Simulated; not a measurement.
How long does CCSD(T) take for B2H3S?

B2H3S has 6 atoms, and is taken here with a charge of −1 and with spin multiplicity 1. A run at the CCSD(T)/def2-TZVPPD level (176 basis functions) took 30 s, on 2 threads of an Arm Neoverse V1. Every run below took under a minute.

Neighbour distances: B–S 1.77 to 2.08 Å, B–B 1.64 Å, B–H 1.20 to 1.22 Å. Single points, run with an electronic-structure code. Settings: def2-TZVPPD (176 functions). Each one ran with 2 threads of an Arm Neoverse V1.

Method     Energy (hartree)  Correlation energy (hartree)  HOMO–LUMO gap (eV)  Wall time  Notes
PBE-D4     −449.51594        –                             –                   2.9 s
r²SCAN-D4  −449.70851        –                             –                   4.8 s
B3LYP-D4   −449.80801        –                             –                   4.0 s
PBE0-D4    −449.56027        –                             4.68                4.1 s
ωB97M-V    −449.71456        –                             –                   11 s
CCSD(T)    −449.15347        −0.46573                      –                   30 s       7 frozen orbitals

On like hardware and at like settings, r²SCAN-D4 took about 1.6 times as long as PBE-D4, ωB97M-V about 3.6 times and CCSD(T) about 10 times.

The CCSD(T) run was launched with:
    dft run in.yaml --threads 2 --pin off --events-out ev --progress --plain --max-ram 4352MiB

Times are wall-clock times, each measured once on a host shared with other jobs, which makes it rough. The times of the program are those of a development build of December 2026. Unless noted, its times include a search for a lower state from other starts. Results belong to these settings; their convergence is not shown here.
